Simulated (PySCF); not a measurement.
How long does B97-2 take for C3H8N?

C3H8N (SMILES [CH2-]C(C)N) has 12 atoms, and is taken here with a charge of −1 and with spin multiplicity 1. A run at the B97-2/ma-def2-TZVP level (188 basis functions) finished in 7.1 s in PySCF, on 1 thread of an Intel Xeon Platinum 8488C (Sapphire Rapids). Every run below took under ten seconds.

Neighbour distances: C–N 1.51 Å, C–C 1.49 to 1.53 Å, N–H 1.02 to 1.03 Å, C–H 1.10 to 1.12 Å. Single points, computed with PySCF 2.14.0 (with in-house routines). Settings: ma-def2-TZVP (188 functions); density fitting. Hardware for each run: 1 thread of an Intel Xeon Platinum 8488C (Sapphire Rapids).

Method        Energy (hartree)  HOMO–LUMO gap (eV)  Wall time  Notes
LDA           −172.41225        2.54                8.2 s      continuum solvent, acetone
B97-2         −173.82227        2.01                7.1 s
ωB97X-D3(BJ)  −173.97581        5.33                8.8 s

No ratio to LDA is drawn for B97-2 or ωB97X-D3(BJ), since the runs differ in settings. The highest filled level lies above zero in at least one run, where the extra charge is then held only by the finite basis.

Each time is the wall time of a single run on a host shared with other jobs, which makes it rough. The results hold for the settings shown, and need not be converged.
